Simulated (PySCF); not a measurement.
# C6H12O2Si at 2 levels of theory: results, times and hardware

C6H12O2Si (SMILES CC(=O)C1COCC[SiH2]1) has 21 atoms, and is taken here as neutral and with spin multiplicity 1. An NMR calculation at the PBE0/pcSseg-1 level (220 basis functions) took 45 s in PySCF, on 1 thread of an Arm Neoverse V1. Every run below took under a minute.

Neighbour distances include: Si–C 1.88 to 1.91 Å, C–O 1.21 to 1.40 Å, C–C 1.50 to 1.54 Å, Si–H 1.50 Å. NMR calculations, run with PySCF 2.14.0 (with in-house routines). Settings: pcSseg-1 (220 functions); density fitting. Each one ran with 1 thread of an Arm Neoverse V1.

| Method | Mean C shielding (ppm) | Mean H shielding (ppm) | HOMO–LUMO gap (eV) | Wall time | Notes |
| --- | --- | --- | --- | --- | --- |
| PBE0 | 111.6 | 28.34 | 6.74 | 45 s | continuum solvent, acetonitrile; also field gradients |
| WP04 | 99.3 | 28.95 | 5.53 | 40 s |  |

No cost ratio is given, since the runs differ in settings.

Times are wall-clock times, each measured once on a shared host, where other jobs can slow it. Results belong to these settings; their convergence is not shown here.
